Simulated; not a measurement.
# Timings for Ta3Si2: PBE and r²SCAN

The system is a crystal of composition Ta3Si2. A run at the r²SCAN level (10 atoms, 6×6×10 k mesh) needed 2.8 min, on 1 thread of an Intel Xeon at 2.5 GHz (Skylake/Cascade Lake). Every run below took under five minutes.

Starting cell: 10 atoms, space group P4/m, edges of 6.245, 6.245 and 3.950 Å, angles of 90°, 15.41 Å³ per atom. Relaxation of cell and atoms, computed with an electronic-structure code. Settings: plane waves to 420 eV with PAW; a 3×3×4 k mesh; no spin polarisation. PBE took 2.9 min on 1 thread of an Intel Xeon at 2.5 GHz (Skylake/Cascade Lake). Result: relaxed volume 16.13 Å³/atom, no gap.

Another cell: 10 atoms, space group P4/m, edges of 6.802, 6.802 and 3.484 Å, angles of 90°, 16.12 Å³ per atom. Single point with forces and stress, run with an electronic-structure code. Settings: plane waves to 500 eV with PAW; a 6×6×10 k mesh; no spin polarisation. r²SCAN took 2.8 min on 1 thread of an Intel Xeon at 2.5 GHz (Skylake/Cascade Lake). Result: no gap, pressure −3.3 GPa, largest force 0.116 eV/Å.

The r²SCAN run was launched with `dft run input.yaml --threads 1 --pin off --max-ram 2560MiB --backend cpu --events-out ev --progress --plain --runs-dir out`.

Times are wall-clock times, each measured once on a host shared with other jobs, which makes it rough. The program was a development build of December 2026, and later builds may differ in speed. The results hold for the settings shown, and need not be converged.
